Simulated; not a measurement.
# B2SiHOCl at 2 levels of theory: results, times and hardware

B2SiHOCl (SMILES B=[Si](Cl)B=O) has 6 atoms, and is taken here as neutral and with spin multiplicity 1. A run at the r²SCAN-D4/def2-SVP level (83 basis functions) finished in 2.4 s, on 1 thread of an Arm Neoverse V2. Every run below took under ten seconds.

Neighbour distances: Si–Cl 2.06 Å, B–Si 1.82 to 1.92 Å, B–O 1.19 Å, B–H 1.15 Å. Single points, computed with an electronic-structure code. Each one ran with 1 thread of an Arm Neoverse V2.

| Method | Basis | Energy (hartree) | Wall time | Notes |
| --- | --- | --- | --- | --- |
| r²SCAN-D4 | def2-SVP (83 functions) | −874.73835 | 2.4 s | no search from other starts |
| HF | STO-3G (34 functions) | −863.31037 | 0.16 s |  |

No ratio is drawn from the two times, since the runs differ in settings.

The r²SCAN-D4/def2-SVP run was launched with `dft run input.yaml --threads 1 --pin off --max-ram 2610MiB --events-out events.jsonl --progress --plain --runs-dir runs`.

Each time is the wall time of a single run on a host shared with other jobs, which makes it rough. The times of the program are those of a development build of December 2026. Unless noted, its times include a search for a lower state from other starts. Results belong to these settings; their convergence is not shown here.
